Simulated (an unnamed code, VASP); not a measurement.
# The cost of calculations on TiAl36N36

The system is a supercell of composition TiAl36N36. A run at the HSE06 level (73 atoms, 1×1×1 shifted k mesh) finished in 1.9 min in the unnamed code, on 8 threads of an AMD EPYC 7R43 (Zen 3).

Cell: 73 atoms, edges of 9.389, 9.389 and 10.035 Å, angles of 90°, 90° and 120°, 10.49 Å³ per atom. Single points with forces, run with the unnamed code. Settings: a 1×1×1 shifted k mesh; no spin polarisation. Hardware for each run: 8 threads of an AMD EPYC 7R43 (Zen 3).

| Method | Basis | Gap (eV) | Largest force (eV/Å) | Wall time |
| --- | --- | --- | --- | --- |
| r²SCAN | PAW (an earlier set), 500 eV | 0.61 | 0.252 | 12 s |
| HSE06 | PAW (an earlier set), 420 eV | 1.45 | 0.318 | 1.9 min |

No ratio is drawn from the two times, since the runs differ in settings.

Cell: 73 atoms, edges of 9.389, 9.389 and 10.035 Å, angles of 90°, 90° and 120°, 10.49 Å³ per atom. Its atoms' positions may differ from those above. Single point with forces and stress, run with VASP 6.6.1. Settings: plane waves to 520 eV with PAW (Al, N, Ti_sv); a 1×1×1 shifted k mesh; no spin polarisation; PBE. Result: gap 0.58 eV, pressure 5.7 GPa, largest force 0.155 eV/Å.

A busy host probably lengthened the run of PBE.

The HSE06 run was launched with `dft run input.yaml --threads 8 --pin off --max-ram 19783MiB --backend cpu --events-out ev --progress --plain --runs-dir out`.

Times are wall-clock times, each measured once on a shared host, where other jobs can slow it. The unnamed code was a development build of December 2026, and later builds may differ in speed. Gaps lie between the cell's highest filled and lowest empty level on the k mesh. The 1×1×1 mesh is coarse, and a denser one would cost more. The results hold for the settings shown, and need not be converged.
